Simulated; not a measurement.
# Si39H44: results and run times by method

Si39H44 has 83 atoms, and is taken here with a charge of +1 and with spin multiplicity 2. A run at the PBE0-D4/def2-SVP level (922 basis functions) took 28 s, on one NVIDIA H100 GPU and 11 threads of an AMD EPYC 7R13 (Zen 3). Every run below took under a minute.

Neighbour distances: Si–Si 2.34 to 2.37 Å, Si–H 1.51 Å. Single points, computed with an electronic-structure code. Settings: def2-SVP (922 functions); unrestricted; no search from other starts; density fitting. Each one ran with one NVIDIA H100 GPU and 11 threads of an AMD EPYC 7R13 (Zen 3).

| Method | Energy (hartree) | Wall time | Notes |
| --- | --- | --- | --- |
| PBE-D4 | −11307.95137 | 12 s | started from an earlier run |
| LC-ωPBE | −11309.75290 | 37 s | started from an earlier run |
| PBE0-D4 | −11309.07948 | 28 s |  |

No ratio to PBE-D4 is drawn for LC-ωPBE or PBE0-D4, because of different settings or a start from an earlier run.

The PBE0-D4 run was launched with `dft run in.yaml --threads 11 --pin off --events-out ev --progress --plain --max-ram 110592MiB --backend cuda --devices 0, --max-vram 75GiB`.

Each time is the wall time of a single run on a host shared with other jobs, which makes it rough. The program was a development build of December 2026, and later builds may differ in speed. The results hold for the settings shown, and need not be converged.
